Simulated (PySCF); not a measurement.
# What BP86 and ωB97X-D cost for C4H5FO3

C4H5FO3 (SMILES O=C1CC(F)OCO1) has 13 atoms, and is taken here as neutral and with spin multiplicity 1. An NMR calculation at the ωB97X-D/pcSseg-1 level (161 basis functions) took 20 s in PySCF, on 1 thread of an Arm Neoverse V2. Every run below took under a minute.

Neighbour distances: C–F 1.39 Å, C–O 1.19 to 1.41 Å, C–C 1.52 to 1.53 Å, C–H 1.09 to 1.10 Å. NMR calculations, run with PySCF 2.14.0 (with in-house routines). Settings: density fitting. Each run used 1 thread of an Arm Neoverse V2.
- BP86 (def2-SVP, 137 functions): 17 s; mean C shielding 95.7 ppm, mean H shielding 27.24 ppm, HOMO–LUMO gap 5.29 eV
- ωB97X-D (pcSseg-1, 161 functions; continuum solvent, dichloromethane; also field gradients): 20 s; mean C shielding 82.8 ppm, mean H shielding 26.88 ppm, HOMO–LUMO gap 12.10 eV

No ratio is drawn from the two times, since the runs differ in settings.

Times are wall-clock times, each measured once on a host shared with other jobs, which makes it rough. The results hold for the settings shown, and need not be converged.
